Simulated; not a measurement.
# C4H16NO4SiTa: results and run times by method

C4H16NO4SiTa has 27 atoms, and is taken here as neutral and with spin multiplicity 1. A run at the CCSD(T)/def2-TZVP level (437 basis functions) finished in 52 s, on one NVIDIA H100 GPU and 4 threads of an AMD EPYC 7R13 (Zen 3).

Neighbour distances include: Ta–Si 3.35 Å, Ta–O 1.91 to 1.92 Å, Ta–N 2.00 Å, Si–N 1.75 Å. Single points, run with an electronic-structure code. Settings: core potential. Each one ran with one NVIDIA H100 GPU and 4 threads of an AMD EPYC 7R13 (Zen 3).

| Method | Basis | Energy (hartree) | Dipole (D) | Wall time | Notes |
| --- | --- | --- | --- | --- | --- |
| LDA | def2-TZVPP | −859.30238 | 1.19 | 5.5 s | also forces |
| PBE-D4 | def2-TZVPP | −863.97430 | 1.19 | 4.9 s | also forces |
| B97M-V | def2-TZVPP | −864.52144 | 1.26 | 8.0 s | also forces |
| r²SCAN-D4 | def2-TZVPP | −864.42337 | 1.17 | 5.7 s | also forces |
| B3LYP-D4 | def2-TZVPP | −864.77787 | 1.10 | 7.8 s | also forces |
| PBE0-D4 | def2-TZVPP | −863.97695 | 1.10 | 6.6 s | also forces |
| ωB97M-V | def2-TZVPP | −864.36391 | 1.10 | 6.6 s | also forces |
| B2PLYP | def2-TZVPP | −864.05558 | – | 7.1 s |  |
| MP2 | def2-TZVPP | −862.85232 | – | 4.6 s |  |
| CCSD(T) | def2-TZVP (437 functions) | −862.91363 | – | 52 s |  |

No ratio to PBE-D4/def2-TZVPP is drawn for the higher levels, because of different settings or a GPU on a shared host.

Each time is the wall time of a single run on a shared host, where other jobs can slow it. Other jobs may have used the GPU too. The times of the program are those of a development build of December 2026. Unless noted, its times include a search for a lower state from other starts. Results belong to these settings; their convergence is not shown here.
